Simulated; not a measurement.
What PBE and r²SCAN cost for HoBiTe3

The system is a crystal of composition HoBiTe3. A run at the r²SCAN level (5 atoms, 5×5×5 k mesh) finished in 2.9 min, on 8 threads of an Arm Neoverse V1. Every run below took under five minutes.

Cell: 5 atoms, space group R3m, edges of 10.869 Å, angles of 23.3°, 35.40 Å³ per atom. Single points with forces, stress and populations, run with an electronic-structure code. Settings: a 5×5×5 k mesh; spin-polarised.

Method    Basis        Gap (eV)  Pressure (GPa)  Net moment (μB)  Wall time  Hardware                    Notes
PBE+U     PAW, 420 eV  0.63      −0.1            4.00             25 s       4 threads, Arm Neoverse V2  U = 5 eV on Ho
PBEsol+U  PAW, 420 eV  0.24      −2.2            4.00             38 s       4 threads, Arm Neoverse V2  U = 3 eV on Ho
r²SCAN    PAW, 500 eV  0.52      −0.5            4.00             2.9 min    8 threads, Arm Neoverse V1  also fields on a grid

No ratio to PBE+U is drawn for r²SCAN, since the runs differ in hardware and settings.

The r²SCAN run was launched with:
    dft run input.yaml --threads 8 --pin off --max-ram 12288MiB --backend cpu --events-out ev --progress --plain --runs-dir out

Each time is the wall time of a single run on a host shared with other jobs, which makes it rough. The program was a development build of December 2026, and later builds may differ in speed. With spin, its times can include a search for a lower state. Gaps are read on the k mesh, which can miss the band edges. Some runs may not have reached the lowest state. Results belong to these settings; their convergence is not shown here.
